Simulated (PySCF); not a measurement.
# The cost of calculations on C7H15P

C7H15P (SMILES CC=CPC(C)CC) has 23 atoms, and is taken here as neutral and with spin multiplicity 1. An NMR calculation at the B3LYP/pcSseg-1 level (218 basis functions) finished in 67 s in PySCF, on 1 thread of an Arm Neoverse N1. Every run below took under five minutes.

Neighbour distances: C–P 1.82 to 1.88 Å, C–C 1.34 to 1.53 Å, P–H 1.43 Å, C–H 1.10 to 1.11 Å. NMR calculations, computed with PySCF 2.14.0 (with in-house routines). Settings: pcSseg-1 (218 functions); density fitting. Hardware for each run: 1 thread of an Arm Neoverse N1.
- B3LYP: 67 s; mean C shielding 120.5 ppm, mean H shielding 29.25 ppm, HOMO–LUMO gap 5.96 eV
- PBE0 (continuum solvent, cyclohexane): 70 s; mean C shielding 126.9 ppm, mean H shielding 29.09 ppm, HOMO–LUMO gap 6.38 eV

No ratio is drawn from the two times, since the runs differ in settings.

Times are wall-clock times, each measured once on a host shared with other jobs, which makes it rough. The results hold for the settings shown, and need not be converged.
